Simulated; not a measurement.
# Sr2Te2 at 3 levels of theory: results, times and hardware

Sr2Te2 has 4 atoms, and is taken here with a charge of +1 and with spin multiplicity 2. A run at the PBE0-D4/def2-TZVP level (166 basis functions) finished in 8.5 s, on 4 threads of an Intel Xeon at 2.6 GHz.

Neighbour distances: Sr–Te 3.05 Å, Sr–Sr 3.81 Å. Single points, run with an electronic-structure code. Settings: def2-TZVP (166 functions); unrestricted; no search from other starts; core potential. Each one ran with 4 threads of an Intel Xeon at 2.6 GHz.

| Method | Energy (hartree) | Wall time | Notes |
| --- | --- | --- | --- |
| PBE-D4 | −597.44129 | 3.8 s | started from an earlier run |
| r²SCAN-D4 | −597.69348 | 7.0 s | started from an earlier run |
| PBE0-D4 | −597.46431 | 8.5 s |  |

No ratio to PBE-D4 is drawn for r²SCAN-D4 or PBE0-D4, because of different settings or a start from an earlier run.

The PBE0-D4 run was launched with `dft run in.yaml --threads 4 --pin off --events-out ev --progress --plain --max-ram 4787MiB`.

Each time is the wall time of a single run on a host shared with other jobs, which makes it rough. The times of the program are those of a development build of December 2026. Results belong to these settings; their convergence is not shown here.
